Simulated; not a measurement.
# Timings for C10H12N2: PBE, B2PLYP and more

C10H12N2 has 24 atoms, and is taken here with a charge of −1 and with spin multiplicity 2. A run at the B2PLYP/def2-TZVP level (444 basis functions) needed 38 s, on 6 threads of an Intel Xeon at 2.7 GHz, building on an earlier run. Every run below took under a minute.

Neighbour distances: C–N 1.37 to 1.45 Å, C–C 1.38 to 1.45 Å, C–H 1.09 to 1.10 Å. Single points, computed with an electronic-structure code. Settings: def2-TZVP (444 functions); unrestricted; no search from other starts. Each run used 6 threads of an Intel Xeon at 2.7 GHz.

| Method | Energy (hartree) | Wall time | Notes |
| --- | --- | --- | --- |
| PBE-D4 | −497.29270 | 14 s | started from an earlier run |
| PBE0-D4 | −497.32722 | 42 s |  |
| B2PLYP | −497.44053 | 38 s | 12 frozen orbitals; started from an earlier run |

No ratio to PBE-D4 is drawn for PBE0-D4 or B2PLYP, because of different settings or a start from an earlier run. The highest filled level lies above zero in at least one run, where the extra charge is then held only by the finite basis.

The B2PLYP run was launched with `dft run in.yaml --threads 6 --pin off --events-out ev --progress --plain --max-ram 7833MiB`.

Each time is the wall time of a single run on a shared host, where other jobs can slow it. The program was a development build of December 2026, and later builds may differ in speed. The results hold for the settings shown, and need not be converged.
